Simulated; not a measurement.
What PBE and CCSD(T) cost for CH5BO2Si

CH5BO2Si (SMILES B[SiH](O)C=O) has 10 atoms, and is taken here as neutral and with spin multiplicity 1. A run at the CCSD(T)/def2-TZVPP level (236 basis functions) took 55 s, on 4 threads of an Intel Xeon Platinum 8488C (Sapphire Rapids). Every run below took under a minute.

Neighbour distances include: Si–O 1.64 Å, Si–C 1.93 Å, B–Si 2.00 Å, C–O 1.21 Å. Single points, run with an electronic-structure code. Each one ran with 4 threads of an Intel Xeon Platinum 8488C (Sapphire Rapids).

Method     Basis                       Energy (hartree)  Correlation energy (hartree)  HOMO–LUMO gap (eV)  Dipole (D)  Wall time  Notes
PBE-D4     def2-TZVPP (236 functions)  −505.58724        –                             2.18                1.53        1.5 s      also forces
r²SCAN-D4  def2-TZVPP (236 functions)  −505.84473        –                             2.65                1.65        2.4 s      also forces
B3LYP-D4   def2-TZVPP (236 functions)  −506.02904        –                             4.01                1.82        2.6 s      also forces
PBE0-D4    def2-TZVPP (236 functions)  −505.62079        –                             4.42                –           1.6 s
ωB97X-V    def2-TZVPP (236 functions)  −505.87187        –                             8.95                –           4.0 s
B2PLYP     def2-TZVPP (236 functions)  −505.70849        –                             –                   –           3.2 s      9 frozen orbitals
MP2        def2-QZVPP (448 functions)  −505.13837        −0.90243                      –                   –           13 s       9 frozen orbitals
CCSD(T)    def2-TZVPP (236 functions)  −505.12768        −0.91097                      –                   –           55 s       9 frozen orbitals

On like hardware and at like settings, r²SCAN-D4/def2-TZVPP took about 1.6 times as long as PBE-D4/def2-TZVPP, and B3LYP-D4/def2-TZVPP about 1.7 times. No ratio to PBE-D4/def2-TZVPP is drawn for the other higher levels, since the runs differ in settings.

The CCSD(T)/def2-TZVPP run was launched with:
    dft run in.yaml --threads 4 --pin off --events-out ev --progress --plain --max-ram 10444MiB

Times are wall-clock times, each measured once on a shared host, where other jobs can slow it. The program was a development build of December 2026, and later builds may differ in speed. Unless noted, its times include a search for a lower state from other starts. The results hold for the settings shown, and need not be converged.
